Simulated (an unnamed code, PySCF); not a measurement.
# The cost of calculations on C5H6FP

C5H6FP (SMILES FC1=CP1C1CC1) has 13 atoms, and is taken here as neutral and with spin multiplicity 1. A run at the CCSD(T)/def2-SVP level (132 basis functions) took 14 s in the unnamed code, on 4 threads of an Arm Neoverse V2.

Neighbour distances: C–P 1.82 to 1.86 Å, C–F 1.32 Å, C–C 1.31 to 1.51 Å, C–H 1.07 to 1.09 Å. NMR calculations with field gradients, computed with PySCF 2.14.0 (with in-house routines). Settings: pcSseg-1 (156 functions); density fitting. Hardware for each run: 1 thread of an AMD EPYC 9B45 (Zen 5).

| Method | Mean C shielding (ppm) | Mean H shielding (ppm) | HOMO–LUMO gap (eV) | Notes |
| --- | --- | --- | --- | --- |
| LDA | 119.0 | 29.81 | 4.52 | also a triplet excitation |
| PBE0 | 125.8 | 30.28 | 6.64 |  |

Another geometry was used too. Neighbour distances: C–P 1.81 to 1.88 Å, C–F 1.32 Å, C–C 1.30 to 1.52 Å, C–H 1.09 to 1.10 Å. Single points, run with the unnamed code. Each run used 4 threads of an Arm Neoverse V2.

| Method | Basis | Energy (hartree) | Correlation energy (hartree) | Wall time | Notes |
| --- | --- | --- | --- | --- | --- |
| MP2 | def2-TZVPP (312 functions) | −634.20952 | −1.20438 | 5.1 s | 11 frozen orbitals |
| CCSD(T) | def2-SVP (132 functions) | −633.60258 | −1.05755 | 14 s | 11 frozen orbitals |

No ratio is drawn from the two times, since the runs differ in settings.

Neighbour distances: C–P 1.82 to 1.86 Å, C–F 1.32 Å, C–C 1.31 to 1.51 Å, C–H 1.07 to 1.09 Å. Single point, run with the unnamed code. Settings: def2-SVP (132 functions); no search from other starts. r²SCAN-D4 took 1.7 s on 4 threads of an Arm Neoverse V2. Result: energy −634.70713 hartree.

The CCSD(T)/def2-SVP run was launched with `dft run input.yaml --threads 4 --pin off --max-ram 7830MiB --events-out events.jsonl --progress --plain --runs-dir runs`.

Each time is the wall time of a single run on a shared host, where other jobs can slow it. The unnamed code was a development build of December 2026, and later builds may differ in speed. Unless noted, its times include a search for a lower state from other starts. Results belong to these settings; their convergence is not shown here.
